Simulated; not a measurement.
# CH6BNSe at 2 levels of theory: results, times and hardware

CH6BNSe (SMILES B=NC.[SeH2]) has 10 atoms, and is taken here as neutral and with spin multiplicity 1. A run at the r²SCAN-D4/def2-SVP level (104 basis functions) needed 1.7 s, on 2 threads of an Arm Neoverse V1. Every run below took under ten seconds.

Neighbour distances include: C–N 1.40 Å, B–N 1.24 Å, Se–H 1.43 to 1.44 Å, C–H 1.09 to 1.10 Å. No bond of normal length joins CH4BN and H2Se, which come within 2.36 Å. Single points, run with an electronic-structure code. Each run used 2 threads of an Arm Neoverse V1.

| Method | Basis | Energy (hartree) | Wall time | Notes |
| --- | --- | --- | --- | --- |
| r²SCAN-D4 | def2-SVP (104 functions) | −2522.39187 | 1.7 s | no search from other starts |
| HF | STO-3G (39 functions) | −2492.52918 | 0.18 s |  |

No ratio is drawn from the two times, since the runs differ in settings.

The r²SCAN-D4/def2-SVP run was launched with `dft run input.yaml --threads 2 --pin off --max-ram 4350MiB --events-out events.jsonl --progress --plain --runs-dir runs`.

Each time is the wall time of a single run on a host shared with other jobs, which makes it rough. The times of the program are those of a development build of December 2026. Unless noted, its times include a search for a lower state from other starts. The results hold for the settings shown, and need not be converged.
